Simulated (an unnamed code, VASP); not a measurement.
# Hg7CdTe8 at 3 levels of theory: results, times and hardware

The system is an interface cell of composition Hg7CdTe8. A run at the HSE06 level (16 atoms, 4×3×1 k mesh) finished in 15 s in the unnamed code, on one NVIDIA GB200 GPU and 8 threads of an Arm Neoverse V2.

Cell: 16 atoms, edges of 4.589, 6.489 and 18.457 Å, angles of 90°. Single points with forces, populations and analysis of states, run with the unnamed code. Settings: a 4×3×1 k mesh; no spin polarisation. Each one ran with one NVIDIA GB200 GPU and 8 threads of an Arm Neoverse V2.
- r²SCAN (plane waves to 500 eV with PAW): 2.5 s; gap 0.02 eV, largest force 0.019 eV/Å
- HSE06 (plane waves to 420 eV with PAW): 15 s; gap 0.15 eV, largest force 0.035 eV/Å

No cost ratio is given, since the runs differ in settings.

The cell is the same as above. Single points with forces and stress, computed with VASP 6.6.1. Settings: no spin polarisation.
- PBEsol (plane waves to 400 eV with PAW (Cd, Hg, Te); 6×4×2 mesh): gap 0.02 eV, largest force 0.004 eV/Å
- r²SCAN (plane waves to 440 eV with PAW (Cd, Hg, Te); 4×3×1 mesh): gap 0.02 eV, largest force 0.020 eV/Å

r²SCAN includes a first step with PBE.

The HSE06 run was launched with `dft run in.yaml --threads 8 --pin off --max-ram 118750MiB --runs-dir r --events-out ev --progress --plain --backend cuda --devices 0, --max-vram 170GiB`.

Times are wall-clock times, each measured once on a host shared with other jobs, which makes it rough. Other jobs may have used the GPU too. The unnamed code was a development build of December 2026, and later builds may differ in speed. Gaps lie between the cell's highest filled and lowest empty level on the k mesh. Results belong to these settings; their convergence is not shown here.
